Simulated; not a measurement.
# The cost of calculations on V3MoTe8

The system is a crystal of composition V3MoTe8. A run at the r²SCAN level (12 atoms, 12×12×2 k mesh) finished in 11 min, on 4 threads of an Intel Xeon at 2.7 GHz.

Cell: 12 atoms, space group P-6m2, edges of 3.592, 3.592 and 29.958 Å, angles of 90°, 90° and 120°, 27.90 Å³ per atom. Single points with forces, stress and populations, run with an electronic-structure code. Settings: spin-polarised. Each run used 4 threads of an Intel Xeon at 2.7 GHz.

| Method | Basis | k mesh | Gap (eV) | Pressure (GPa) | Largest force (eV/Å) | Net moment (μB) | Wall time | Notes |
| --- | --- | --- | --- | --- | --- | --- | --- | --- |
| PBE | PAW, 420 eV | 6×6×1 | 0.09 | 0.0 | 0.030 | 2.80 | 31 s |  |
| PBEsol | PAW, 420 eV | 12×12×2 | 0.02 | −3.1 | 0.304 | 3.00 | 6.9 min | also bands on a path, DOS and fields on a grid |
| r²SCAN | PAW, 500 eV | 12×12×2 | 0.21 | −0.3 | 0.188 | 3.00 | 11 min | also bands on a path, DOS and fields on a grid |

No ratio to PBE is drawn for r²SCAN, since the runs differ in settings.

The r²SCAN run was launched with `dft run input.yaml --threads 4 --pin off --max-ram 8192MiB --backend cpu --events-out ev --progress --plain --runs-dir out`.

Each time is the wall time of a single run on a host shared with other jobs, which makes it rough. The times of the program are those of a development build of December 2026. With spin, its times can include a search for a lower state. Gaps are read on the k mesh, which can miss the band edges. Some runs may not have reached the lowest state. Results belong to these settings; their convergence is not shown here.
